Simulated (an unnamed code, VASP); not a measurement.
# The cost of calculations on Ga4Si16C16N4

The system is an interface cell of composition Ga4Si16C16N4. A run at the HSE06 level (40 atoms, 3×4×1 k mesh) took 25 s in the unnamed code, on one NVIDIA GB300 GPU and 8 threads of an Arm Neoverse V2.

Cell: 40 atoms, edges of 5.048, 3.076 and 26.895 Å, angles of 90°. Single points with forces, populations and analysis of states, run with the unnamed code. Settings: a 3×4×1 k mesh; no spin polarisation. Each one ran with one NVIDIA GB300 GPU and 8 threads of an Arm Neoverse V2.

| Method | Basis | Gap (eV) | Largest force (eV/Å) | Wall time |
| --- | --- | --- | --- | --- |
| r²SCAN | PAW, 500 eV | 3.01 | 0.101 | 3.3 s |
| HSE06 | PAW, 420 eV | 3.56 | 0.129 | 25 s |

No ratio is drawn from the two times, since the runs differ in settings.

Another structure of this composition: 40 atoms, edges of 5.048, 3.076 and 26.963 Å, angles of 90°. Single point with forces and stress, run with VASP 6.6.1. Settings: plane waves to 520 eV with PAW (C, Ga_d, N, Si); a 4×6×1 k mesh; no spin polarisation; PBEsol. Result: gap 2.22 eV, largest force 2.464 eV/Å.

The forces show that the atoms are well away from equilibrium.

The HSE06 run was launched with `dft run in.yaml --threads 8 --pin off --max-ram 118750MiB --runs-dir r --events-out ev --progress --plain --backend cuda --devices 0,`.

Each time is the wall time of a single run on a host shared with other jobs, which makes it rough. Other jobs may have used the GPU too. The times of the unnamed code are those of a development build of December 2026. Gaps lie between the cell's highest filled and lowest empty level on the k mesh. The results hold for the settings shown, and need not be converged.
